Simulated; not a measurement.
How long does ωB97M-V take for CH4Cl3NSn?

CH4Cl3NSn (SMILES C[NH][Sn]([Cl])([Cl])[Cl]) has 10 atoms, and is taken here as neutral and with spin multiplicity 3, which need not be its ground state. A run at the ωB97M-V/def2-mTZVP level (152 basis functions) took 5.5 s, on 4 threads of an Intel Xeon 6975P-C (Granite Rapids). Every run below took under a minute.

Neighbour distances include: Sn–Cl 2.30 to 2.31 Å, Sn–N 1.99 Å, C–N 1.46 Å, N–H 1.01 Å. Single point with forces, run with an electronic-structure code. Settings: def2-TZVPD (304 functions); unrestricted; core potential. BLYP took 44 s on 4 threads of an Intel Xeon 6975P-C (Granite Rapids). Result: energy −1690.14826 hartree, dipole 6.86 D.

Another geometry was used too. Neighbour distances include: Sn–Cl 2.25 to 2.37 Å, Sn–N 1.99 Å, C–N 1.47 Å, N–H 1.08 Å. The geometry need not be a minimum. Single point, run with an electronic-structure code. Settings: def2-mTZVP (152 functions); restricted open-shell; core potential. ωB97M-V took 5.5 s on 4 threads of an Intel Xeon 6975P-C (Granite Rapids). Result: energy −1690.00981 hartree.

The ωB97M-V/def2-mTZVP run was launched with:
    dft run in.yaml --threads 4 --pin off --events-out ev --progress --plain --max-ram 11315MiB

Times are wall-clock times, each measured once on a host shared with other jobs, which makes it rough. The times of the program are those of a development build of December 2026. Unless noted, its times include a search for a lower state from other starts. Results belong to these settings; their convergence is not shown here.
